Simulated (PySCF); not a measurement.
# CH9Si2 at 9 levels of theory: results, times and hardware

CH9Si2 has 12 atoms, and is taken here as neutral and with spin multiplicity 2. A run at the CCSD(T)/def2-TZVP level (159 basis functions) took 7.1 min in PySCF, on 2 threads of an Intel Xeon 6975P-C (Granite Rapids). Every run below took under ten minutes.

Neighbour distances: Si–Si 2.34 Å, Si–H 1.49 to 1.58 Å, C–H 1.08 Å. No bond of normal length joins Si2H6 and CH3, which come within 1.68 Å. The geometry comes from a search for a transition state. Single points, run with PySCF 2.14.0. Settings: unrestricted; density fitting. Hardware for each run: 2 threads of an Intel Xeon 6975P-C (Granite Rapids).

| Method | Basis | Energy (hartree) | Correlation energy (hartree) | Dipole (D) | Wall time | Notes |
| --- | --- | --- | --- | --- | --- | --- |
| PBE-D4 | def2-TZVPP (241 functions) | −622.06854 | – | 0.57 | 17 s |  |
| SVWN5 | def2-TZVPP (241 functions) | −619.66291 | – | 0.45 | 12 s |  |
| r²SCAN-D4 | def2-TZVPP (241 functions) | −622.35648 | – | 0.66 | 37 s |  |
| B3LYP-D4 | def2-TZVPP (241 functions) | −622.50592 | – | 0.54 | 17 s |  |
| PBE0-D4 | def2-TZVPP (241 functions) | −622.13877 | – | 0.60 | 3.2 min |  |
| ωB97M-V | def2-TZVPP (241 functions) | −622.33098 | – | 0.57 | 74 s |  |
| PBE-QIDH | def2-TZVPP (241 functions) | −621.95193 | – | – | 2.4 min | 11 frozen orbitals |
| MP2 | def2-TZVPP (241 functions) | −621.35331 | −0.43722 | – | 50 s | 11 frozen orbitals |
| CCSD(T) | def2-TZVP (159 functions) | −621.41257 | −0.49861 | – | 7.1 min | 11 frozen orbitals |

With matching settings and hardware, ωB97M-V/def2-TZVPP took about 4.3 times as long as PBE-D4/def2-TZVPP, PBE-QIDH/def2-TZVPP about 8.4 times and MP2/def2-TZVPP about 2.9 times. No ratio to PBE-D4/def2-TZVPP is drawn for CCSD(T)/def2-TZVP, since the runs differ in settings.

The CCSD(T)/def2-TZVP run was launched with `python input.py`.

Times are wall-clock times, each measured once on a host shared with other jobs, which makes it rough. Results belong to these settings; their convergence is not shown here.
